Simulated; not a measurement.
# CH5BFLiSi at 2 levels of theory: results, times and hardware

CH5BFLiSi (SMILES [Li][SiH](F)CB) has 10 atoms, and is taken here as neutral and with spin multiplicity 1. A run at the r²SCAN-D4/def2-SVP level (94 basis functions) took 2.1 s, on 2 threads of an Intel Xeon at 2.5 GHz (Skylake/Cascade Lake). Every run below took under ten seconds.

Neighbour distances include: Si–F 1.66 Å, Si–C 2.00 Å, Li–Si 2.44 Å, B–C 1.51 Å. Single points, computed with an electronic-structure code. Hardware for each run: 2 threads of an Intel Xeon at 2.5 GHz (Skylake/Cascade Lake).
- r²SCAN-D4 (def2-SVP, 94 functions; no search from other starts): 2.1 s; energy −462.49369 hartree
- HF (STO-3G, 34 functions): 0.42 s; energy −455.65537 hartree

No ratio is drawn from the two times, since the runs differ in settings.

The r²SCAN-D4/def2-SVP run was launched with `dft run input.yaml --threads 2 --pin off --max-ram 4350MiB --events-out events.jsonl --progress --plain --runs-dir runs`.

Times are wall-clock times, each measured once on a shared host, where other jobs can slow it. The times of the program are those of a development build of December 2026. Unless noted, its times include a search for a lower state from other starts. The results hold for the settings shown, and need not be converged.
